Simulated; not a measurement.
# W4Cu: results and run times by method

The system is a crystal of composition W4Cu. A run at the r²SCAN level (10 atoms, 12×12×2 k mesh) finished in 2.2 min, on 1 thread of an Arm Neoverse V2.

Cell: 10 atoms, space group Cmme, edges of 2.730, 2.730 and 21.847 Å, angles of 90°, 90° and 108.4°, 15.45 Å³ per atom. Single points with forces and stress, computed with an electronic-structure code. Settings: no spin polarisation. Each one ran with 1 thread of an Arm Neoverse V2.

| Method | Basis | k mesh | Gap (eV) | Pressure (GPa) | Largest force (eV/Å) | Wall time |
| --- | --- | --- | --- | --- | --- | --- |
| PBE | PAW, 420 eV | 8×8×1 | none | 0.2 | 0.095 | 16 s |
| r²SCAN | PAW, 500 eV | 12×12×2 | none | −4.7 | 0.048 | 2.2 min |

No ratio is drawn from the two times, since the runs differ in settings.

The r²SCAN run was launched with `dft run input.yaml --threads 1 --pin off --max-ram 2560MiB --backend cpu --events-out ev --progress --plain --runs-dir out`.

Times are wall-clock times, each measured once on a shared host, where other jobs can slow it. The times of the program are those of a development build of December 2026. The results hold for the settings shown, and need not be converged.
